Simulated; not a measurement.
# FeCl2 at 3 levels of theory: results, times and hardware

FeCl2 has 3 atoms, and is taken here with a charge of −1 and with spin multiplicity 6, which need not be its ground state. A run at the PBE0-D4/def2-TZVPD level (140 basis functions) finished in 18 s, on 4 threads of an Arm Neoverse V2. Every run below took under a minute.

Neighbour distances: Fe–Cl 2.12 Å. Single points, run with an electronic-structure code. Settings: def2-TZVPD (140 functions); unrestricted; no search from other starts. Each run used 4 threads of an Arm Neoverse V2.

| Method | Energy (hartree) | Wall time | Notes |
| --- | --- | --- | --- |
| PBE-D4 | −2183.65107 | 4.1 s | started from an earlier run |
| r²SCAN-D4 | −2184.18328 | 19 s | started from an earlier run |
| PBE0-D4 | −2183.73802 | 18 s |  |

No ratio to PBE-D4 is drawn for r²SCAN-D4 or PBE0-D4, because of different settings or a start from an earlier run. The highest filled level lies above zero in at least one run, where the extra charge is then held only by the finite basis.

The PBE0-D4 run was launched with `dft run in.yaml --threads 4 --pin off --events-out ev --progress --plain --max-ram 3916MiB`.

Times are wall-clock times, each measured once on a host shared with other jobs, which makes it rough. The program was a development build of December 2026, and later builds may differ in speed. Results belong to these settings; their convergence is not shown here.
